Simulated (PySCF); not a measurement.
# What PW91 and PBE0 cost for C4H5BFNO2

C4H5BFNO2 (SMILES N#CC1COBOC1F) has 14 atoms, and is taken here as neutral and with spin multiplicity 1. An NMR calculation at the PBE0/pcSseg-1 level (178 basis functions) finished in 23 s in PySCF, on 1 thread of an Arm Neoverse V2.

Neighbour distances include: C–F 1.38 Å, C–O 1.37 to 1.41 Å, C–N 1.14 Å, B–O 1.34 to 1.37 Å. NMR calculations, run with PySCF 2.14.0 (with in-house routines). Settings: pcSseg-1 (178 functions); density fitting. Each run used 1 thread of an Arm Neoverse V2.

| Method | Mean C shielding (ppm) | Mean H shielding (ppm) | HOMO–LUMO gap (eV) | Wall time | Notes |
| --- | --- | --- | --- | --- | --- |
| PW91 | 100.2 | 27.15 | 6.78 | 29 s |  |
| PBE0 | 106.8 | 27.31 | 9.34 | 23 s | also field gradients |

No ratio is drawn from the two times, since the runs differ in settings.

Each time is the wall time of a single run on a host shared with other jobs, which makes it rough. The results hold for the settings shown, and need not be converged.
